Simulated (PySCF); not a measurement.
C4H8BF3O at 2 levels of theory: results, times and hardware

C4H8BF3O has 17 atoms, and is taken here as neutral and with spin multiplicity 1. An NMR calculation at the B3LYP/pcSseg-1 level (193 basis functions) finished in 21 s in PySCF, on 1 thread of an Arm Neoverse V2.

Neighbour distances include: B–F 1.35 to 1.36 Å, C–O 1.45 Å, B–O 1.65 Å, C–C 1.51 to 1.53 Å. NMR calculations, run with PySCF 2.14.0 (with in-house routines). Settings: pcSseg-1 (193 functions); density fitting. Each one ran with 1 thread of an Arm Neoverse V2.

Method  Mean C shielding (ppm)  Mean H shielding (ppm)  HOMO–LUMO gap (eV)  Wall time  Notes
B3LYP   128.4                   28.42                   9.43                21 s
PBE0    134.7                   28.31                   10.02               28 s       also field gradients and fields on a grid

No ratio is drawn from the two times, since the runs differ in settings.

Times are wall-clock times, each measured once on a shared host, where other jobs can slow it. The results hold for the settings shown, and need not be converged.
